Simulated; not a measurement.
# SiClF3 at 11 levels of theory: results, times and hardware

SiClF3 (SMILES FCl.F[Si]F) has 5 atoms, and is taken here as neutral and with spin multiplicity 1. A run at the CCSD(T)/aug-cc-pVDZ level (123 basis functions) needed 40 s, on 1 thread of an Intel Xeon at 2.7 GHz. Every run below took under a minute.

Neighbour distances: Cl–F 1.68 Å, Si–F 1.60 Å. No bond of normal length joins SiF2 and ClF, which come within 3.57 Å. Single points, run with an electronic-structure code. Each one ran with 1 thread of an Intel Xeon at 2.7 GHz.

| Method | Basis | Energy (hartree) | Correlation energy (hartree) | Wall time | Notes |
| --- | --- | --- | --- | --- | --- |
| PBE | pcseg-1 (78 functions) | −1048.51969 | – | 2.4 s |  |
| SVWN5 | pcseg-1 (78 functions) | −1044.61605 | – | 1.2 s |  |
| B97M-V | pcseg-1 (78 functions) | −1048.77552 | – | 6.0 s |  |
| HF | pcseg-1 (78 functions) | −1046.58381 | – | 1.2 s |  |
| B3LYP-D3(BJ)-ATM | pcseg-1 (78 functions) | −1049.16612 | – | 2.5 s |  |
| PBE0-D3(BJ) | pcseg-1 (78 functions) | −1048.55572 | – | 2.6 s |  |
| ωB97M-V | pcseg-1 (78 functions) | −1049.00412 | – | 10 s |  |
| B2PLYP | pcseg-1 (78 functions) | −1048.62155 | – | 4.2 s | 13 frozen orbitals |
| MP2 | pcseg-1 (78 functions) | −1047.35768 | −0.77387 | 3.3 s | 13 frozen orbitals |
| RPA@PBE | pcseg-1 (78 functions) | −1047.68497 | −1.14746 | 3.9 s | 13 frozen orbitals |
| CCSD(T) | pcseg-1 (78 functions) | −1047.39462 | −0.81081 | 11 s | 13 frozen orbitals |
| CCSD(T) | aug-cc-pVDZ (123 functions) | −1047.68991 | −0.90631 | 40 s | 13 frozen orbitals |

With matching settings and hardware, ωB97M-V/pcseg-1 took about 4.3 times as long as PBE/pcseg-1, B2PLYP/pcseg-1 about 1.8 times and RPA@PBE/pcseg-1 about 1.6 times. No ratio to PBE/pcseg-1 is drawn for MP2/pcseg-1, CCSD(T)/pcseg-1 or CCSD(T)/aug-cc-pVDZ, because of different settings or possibly different loads on the hosts. MP2/pcseg-1 gives 95 % of the correlation energy of CCSD(T)/pcseg-1. A busy host probably lengthened the run of MP2/pcseg-1.

The CCSD(T)/aug-cc-pVDZ run was launched with `dft run in.yaml --threads 1 --pin off --max-ram 2610MiB --events-out events.jsonl --progress --plain --runs-dir runs`.

Times are wall-clock times, each measured once on a shared host, where other jobs can slow it. The times of the program are those of a development build of December 2026. Unless noted, its times include a search for a lower state from other starts. The results hold for the settings shown, and need not be converged.
